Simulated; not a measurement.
# Pb5Se10 at 5 levels of theory: results, times and hardware

Pb5Se10 has 15 atoms, and is taken here as neutral and with spin multiplicity 1. A run at the RPA@PBE/def2-SVP level (450 basis functions) needed 12 s, on one NVIDIA H100 GPU and 2 threads of an AMD EPYC 7R13 (Zen 3), building on an earlier run. Every run below took under a minute.

Neighbour distances: Pb–Se 2.77 to 3.30 Å, Se–Se 2.31 to 2.55 Å. Single points, computed with an electronic-structure code. Settings: def2-SVP (450 functions); no search from other starts; core potential; started from an earlier run. Hardware for each run: one NVIDIA H100 GPU and 2 threads of an AMD EPYC 7R13 (Zen 3).
- PBE-D4 (density fitting; also forces): 4.8 s; energy −24974.28091 hartree, HOMO–LUMO gap 1.59 eV, dipole 4.93 D
- r²SCAN-D4 (density fitting): 4.5 s; energy −24978.05148 hartree, HOMO–LUMO gap 1.80 eV
- PBE0-D4 (density fitting): 6.5 s; energy −24974.83960 hartree, HOMO–LUMO gap 3.15 eV
- MP2 (110 frozen orbitals): 11 s; energy −24958.01002 hartree, correlation energy −2.87993 hartree
- RPA@PBE (110 frozen orbitals): 12 s; energy −24959.00114 hartree, correlation energy −4.12750 hartree

No ratio to PBE-D4 is drawn for the higher levels, since the runs differ in settings.

The RPA@PBE run was launched with `dft run in.yaml --threads 2 --pin off --events-out ev --progress --plain --max-ram 22528MiB --backend cuda --devices 0, --max-vram 18GiB`.

Times are wall-clock times, each measured once on a host shared with other jobs, which makes it rough. Other jobs may have used the GPU too. The times of the program are those of a development build of December 2026. Results belong to these settings; their convergence is not shown here.
